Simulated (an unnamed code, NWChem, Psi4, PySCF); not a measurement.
The cost of calculations on O3

O3 (SMILES O=[O+][O-]) has 3 atoms, and is taken here as neutral and with spin multiplicity 3, which need not be its ground state. A run at the CCSD(T)/def2-TZVPP level (93 basis functions) finished in 32 s in the unnamed code, on 1 thread of an Arm Neoverse V1.

Neighbour distances: O–O 1.24 Å. Single points, computed with the unnamed code. Settings: unrestricted. Each run used 1 thread of an Arm Neoverse V1.

Method    Basis                      Energy (hartree)  Correlation energy (hartree)  Wall time  Notes
PBE       def2-TZVPP (93 functions)  −225.26490        –                             11 s
SVWN5     def2-TZVPP (93 functions)  −223.90272        –                             5.4 s
r²SCAN    def2-TZVPP (93 functions)  −225.36831        –                             55 s
HF        def2-TZVPP (93 functions)  −224.41677        –                             7.5 s
B3LYP     def2-TZVPP (93 functions)  −225.46163        –                             38 s
HSE06     def2-TZVPP (93 functions)  −225.22255        –                             59 s
PBE0      def2-TZVPP (93 functions)  −225.23158        –                             50 s
B2PLYP    def2-TZVPP (93 functions)  −225.31015        –                             26 s       3 frozen orbitals
MP2       def2-TZVPP (93 functions)  −225.02078        −0.60401                      8.4 s      3 frozen orbitals
RPA@PBE   def2-TZVPP (93 functions)  −225.36034        −1.06369                      19 s       3 frozen orbitals
CCSD(T)   def2-TZVPP (93 functions)  −225.06726        −0.65049                      32 s       3 frozen orbitals
CCSDT     STO-3G (15 functions)      −221.46852        −0.09440                      0.74 s     3 frozen orbitals
CCSDT(Q)  STO-3G (15 functions)      −221.46863        −0.09452                      1.4 s      3 frozen orbitals
CCSDTQ    STO-3G (15 functions)      −221.46867        −0.09455                      75 s       3 frozen orbitals
full CI   STO-3G (15 functions)      −221.47051        –                             0.97 s     3 frozen orbitals

No ratio to PBE/def2-TZVPP is drawn for the higher levels, because of different settings or searches for a lower state. MP2/def2-TZVPP gives 93 % of the correlation energy of CCSD(T)/def2-TZVPP.

The geometry is the same as above. Single points, computed with Psi4 1.11. Settings: def2-TZVPP (93 functions); unrestricted.

Method      Energy (hartree)  Correlation energy (hartree)  Dipole (D)  Hardware                                             Notes
PBE         −225.26490        –                             0.46        1 thread, AMD EPYC 7R43 (Zen 3)
r²SCAN      −225.36831        –                             0.48        1 thread, Intel Xeon Platinum 8259CL (Cascade Lake)
HF          −224.34416        –                             0.61        1 thread, AMD EPYC 7R43 (Zen 3)
ωB97M-V     −225.39787        –                             0.50        1 thread, AMD EPYC 7R43 (Zen 3)
DSD-PBEP86  −225.12760        –                             –           1 thread, Intel Xeon Platinum 8259CL (Cascade Lake)  3 frozen orbitals; density fitting for correlation
MP2         −225.03758        −0.69342                      –           1 thread, AMD EPYC 7R43 (Zen 3)                      3 frozen orbitals
MP3         −225.02146        −0.67730                      –           1 thread, Intel Xeon Platinum 8259CL (Cascade Lake)  3 frozen orbitals
CCSD        −225.03420        −0.69004                      –           1 thread, AMD EPYC 7R43 (Zen 3)                      3 frozen orbitals

MP2 gives 100 % of the correlation energy of CCSD.

The geometry is the same as above. Single points, run with NWChem 7.3.0. Settings: def2-TZVPP (93 functions); unrestricted.

Method  Energy (hartree)  Correlation energy (hartree)  Dipole (D)  Hardware                                             Notes
PBE     −225.26490        –                             0.46        1 thread, Intel Xeon Platinum 8259CL (Cascade Lake)
M06-L   −225.42052        –                             0.57        1 thread, Intel Xeon Platinum 8259CL (Cascade Lake)
HF      −224.41677        –                             0.04        1 thread, AMD EPYC 9R45 (Zen 5)
PBE0    −225.22974        –                             0.49        1 thread, Intel Xeon Platinum 8259CL (Cascade Lake)
B2PLYP  −225.32129        –                             –           1 thread, Intel Xeon Platinum 8259CL (Cascade Lake)  3 frozen orbitals
MP2     −225.02078        −0.60401                      –           1 thread, AMD EPYC 9R45 (Zen 5)                      3 frozen orbitals

The geometry is the same as above. Single points, computed with PySCF 2.14.0. Settings: def2-TZVPP (93 functions); unrestricted. Each run used 1 thread of an Arm Neoverse V1.

Method   Energy (hartree)  Correlation energy (hartree)  Dipole (D)  Notes
r²SCAN   −225.36830        –                             0.48
PBE0     −225.22974        –                             0.49
B2PLYP   −225.32129        –                             –           3 frozen orbitals
CCSD(T)  −225.06990        −0.72575                      –           3 frozen orbitals

The CCSD(T)/def2-TZVPP (unnamed code) run was launched with:
    dft run molecule.yaml --threads 1 --pin off --max-ram 3480MiB --events-out events.jsonl --progress --plain --runs-dir runs

Each time is the wall time of a single run on a host shared with other jobs, which makes it rough. The unnamed code was a development build of December 2026, and later builds may differ in speed. Unless noted, its times include a search for a lower state from other starts. Results belong to these settings; their convergence is not shown here.
